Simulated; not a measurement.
# What BLYP and CCSD(T) cost for C2H7GeIn

C2H7GeIn (SMILES C=[CH][GeH2][InH2]) has 11 atoms, and is taken here as neutral and with spin multiplicity 1. A run at the CCSD(T)/def2-SVP level (121 basis functions) finished in 24 s, on 2 threads of an Arm Neoverse V1.

Neighbour distances include: In–Ge 2.61 Å, Ge–C 1.95 Å, C–C 1.33 Å, In–H 1.73 Å. Single points, computed with an electronic-structure code. Settings: core potential. Each one ran with 2 threads of an Arm Neoverse V1.

| Method | Basis | Energy (hartree) | Correlation energy (hartree) | HOMO–LUMO gap (eV) | Dipole (D) | Wall time | Notes |
| --- | --- | --- | --- | --- | --- | --- | --- |
| BLYP-D4 | def2-TZVPP (258 functions) | −2347.52208 | – | 3.31 | – | 6.0 s |  |
| revPBE-D4 | def2-TZVPP (258 functions) | −2347.43134 | – | 3.47 | – | 4.7 s |  |
| B97M-V | def2-TZVPP (258 functions) | −2347.16324 | – | 3.66 | – | 25 s |  |
| r²SCAN-D4 | def2-TZVPP (258 functions) | −2347.55367 | – | 3.88 | 0.55 | 12 s | also forces |
| HSE06-D4 | def2-TZVPP (258 functions) | −2347.17805 | – | 4.39 | – | 9.0 s |  |
| LC-ωPBE | def2-TZVPP (258 functions) | −2347.24535 | – | 9.53 | – | 6.5 s |  |
| PBE0-D4 | def2-TZVPP (258 functions) | −2347.18482 | – | 5.14 | – | 8.0 s |  |
| B2PLYP | def2-TZVPP (258 functions) | −2346.87879 | – | – | – | 17 s | 15 frozen orbitals |
| MP2 | def2-TZVPP (258 functions) | −2345.25313 | −0.88014 | – | – | 10 s | 15 frozen orbitals |
| RPA@PBE | def2-TZVPP (258 functions) | −2345.70973 | −1.40602 | – | – | 15 s | 15 frozen orbitals |
| CCSD(T) | def2-SVP (121 functions) | −2344.67413 | −0.66014 | – | – | 24 s | 15 frozen orbitals |

On like hardware and at like settings, B2PLYP/def2-TZVPP took about 2.8 times as long as BLYP-D4/def2-TZVPP, MP2/def2-TZVPP about 1.7 times and RPA@PBE/def2-TZVPP about 2.5 times. No ratio to BLYP-D4/def2-TZVPP is drawn for r²SCAN-D4/def2-TZVPP or CCSD(T)/def2-SVP, since the runs differ in settings.

The CCSD(T)/def2-SVP run was launched with `dft run in.yaml --threads 2 --pin off --events-out ev --progress --plain --max-ram 4352MiB`.

Times are wall-clock times, each measured once on a shared host, where other jobs can slow it. The program was a development build of December 2026, and later builds may differ in speed. Unless noted, its times include a search for a lower state from other starts. Results belong to these settings; their convergence is not shown here.
